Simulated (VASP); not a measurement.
What PBE and r²SCAN cost for TiSi12N16

The system is a supercell of composition TiSi12N16 with a charge of +3 per cell. A run at the r²SCAN level (29 atoms, 1×1×1 shifted k mesh) took 7.3 min in VASP, with 1 MPI rank on an Intel Xeon. Every run below took under ten minutes.

Cell: 29 atoms, edges of 7.663, 7.663 and 5.852 Å, angles of 90°, 90° and 120°, 10.26 Å³ per atom. Single points with forces, stress and populations, computed with VASP 6.6.1. Settings: spin-polarised; total moment held.

Method  Basis                       k mesh         Largest force (eV/Å)  Net moment (μB)  Wall time  Hardware                                                 Notes
PBE     PAW (N, Si, Ti_sv), 520 eV  1×1×1          0.760                 1.00             5.1 min    1 MPI rank, Intel Xeon Platinum 8481C (Sapphire Rapids)  also fields on a grid
r²SCAN  PAW (N, Si, Ti_sv), 580 eV  1×1×1 shifted  0.108                 1.00             7.3 min    1 MPI rank, Intel Xeon                                   symmetry off

No ratio is drawn from the two times, since the runs differ in hardware and settings. The time of r²SCAN includes a first step with PBE, which took 2.8 min.

Each step of the r²SCAN run was launched with:
    mpirun -np 1 vasp_std > vasp.out

Each time is the wall time of a single run on a shared host, where other jobs can slow it. The 1×1×1 mesh is coarse, and a denser one would cost more. Results belong to these settings; their convergence is not shown here.
